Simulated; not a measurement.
# Timings for C4H5Cl2N: HF and r²SCAN

C4H5Cl2N (SMILES C=NC=CC(Cl)Cl) has 12 atoms, and is taken here as neutral and with spin multiplicity 1. A run at the r²SCAN-D4/def2-SVP level (131 basis functions) needed 1.8 s, on 4 threads of an Arm Neoverse V1. Every run below took under ten seconds.

Neighbour distances: C–Cl 1.79 Å, C–N 1.26 to 1.38 Å, C–C 1.33 to 1.48 Å, C–H 1.08 to 1.10 Å. Single points, run with an electronic-structure code. Each run used 4 threads of an Arm Neoverse V1.

| Method | Basis | Energy (hartree) | Wall time | Notes |
| --- | --- | --- | --- | --- |
| r²SCAN-D4 | def2-SVP (131 functions) | −1129.90678 | 1.8 s | no search from other starts |
| HF | STO-3G (48 functions) | −1115.33629 | 0.18 s |  |

No cost ratio is given, since the runs differ in settings.

The r²SCAN-D4/def2-SVP run was launched with `dft run input.yaml --threads 4 --pin off --max-ram 7830MiB --events-out events.jsonl --progress --plain --runs-dir runs`.

Each time is the wall time of a single run on a host shared with other jobs, which makes it rough. The times of the program are those of a development build of December 2026. Unless noted, its times include a search for a lower state from other starts. The results hold for the settings shown, and need not be converged.
